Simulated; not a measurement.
# Timings for Ca7Y: PBE and r²SCAN

The system is a crystal of composition Ca7Y. A run at the r²SCAN level (8 atoms, 6×6×6 k mesh) finished in 3.0 min, on 4 threads of an Arm Neoverse V2. Every run below took under five minutes.

Cell: 8 atoms, space group P-4m2, edges of 6.865, 6.865 and 6.920 Å, angles of 90°, 40.77 Å³ per atom. Single points with forces, stress, bands on a path, DOS, Bader charges and populations, run with an electronic-structure code. Settings: a 6×6×6 k mesh; no spin polarisation. Each one ran with 4 threads of an Arm Neoverse V2.

| Method | Basis | Gap (eV) | Pressure (GPa) | Largest force (eV/Å) | Wall time | Notes |
| --- | --- | --- | --- | --- | --- | --- |
| PBE | PAW, 420 eV | none | 0.0 | 0.004 | 95 s | also fields on a grid |
| r²SCAN | PAW, 500 eV | none | 0.4 | 0.015 | 3.0 min |  |

No ratio is drawn from the two times, since the runs differ in settings.

The r²SCAN run was launched with `dft run input.yaml --threads 4 --pin off --max-ram 8192MiB --backend cpu --events-out ev --progress --plain --runs-dir out`.

Each time is the wall time of a single run on a shared host, where other jobs can slow it. The times of the program are those of a development build of December 2026. The results hold for the settings shown, and need not be converged.
